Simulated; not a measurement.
# How long does CCSD(T) take for Ge2Si8NH14Cl3?

Ge2Si8NH14Cl3 has 28 atoms, and is taken here as neutral and with spin multiplicity 1. A run at the CCSD(T)/def2-SVP level (272 basis functions) needed 13 s, on one NVIDIA H100 GPU and 11 threads of an AMD EPYC 7R13 (Zen 3). Every run below took under a minute.

Neighbour distances include: Ge–Ge 2.46 Å, Ge–Si 2.39 to 2.40 Å, Ge–N 1.87 Å, Si–Cl 2.05 to 2.06 Å. Single points, computed with an electronic-structure code. Each one ran with one NVIDIA H100 GPU and 11 threads of an AMD EPYC 7R13 (Zen 3).

| Method | Basis | Energy (hartree) | Dipole (D) | Wall time | Notes |
| --- | --- | --- | --- | --- | --- |
| LDA | def2-TZVPP | −7893.66190 | 2.12 | 3.4 s | also forces |
| PBE-D4 | def2-TZVPP | −7911.77619 | 1.97 | 3.4 s | also forces |
| B97M-V | def2-TZVPP | −7912.46504 | 1.78 | 5.6 s | also forces |
| r²SCAN-D4 | def2-TZVPP | −7913.86148 | 2.11 | 4.1 s | also forces |
| B3LYP-D4 | def2-TZVPP | −7914.54806 | 2.08 | 4.5 s | also forces |
| PBE0-D4 | def2-TZVPP | −7912.23041 | 2.11 | 4.8 s | also forces |
| ωB97M-V | def2-TZVPP | −7913.68245 | 2.11 | 6.9 s | also forces |
| PBE-QIDH | def2-TZVPP | −7910.58634 | – | 5.5 s |  |
| MP2 | def2-TZVPP | −7905.97269 | – | 4.0 s |  |
| CCSD(T) | def2-SVP (272 functions) | −7903.84583 | – | 13 s |  |

No ratio to PBE-D4/def2-TZVPP is drawn for the higher levels, because of different settings or a GPU on a shared host.

Times are wall-clock times, each measured once on a shared host, where other jobs can slow it. Other jobs may have used the GPU too. The times of the program are those of a development build of December 2026. Unless noted, its times include a search for a lower state from other starts. Results belong to these settings; their convergence is not shown here.
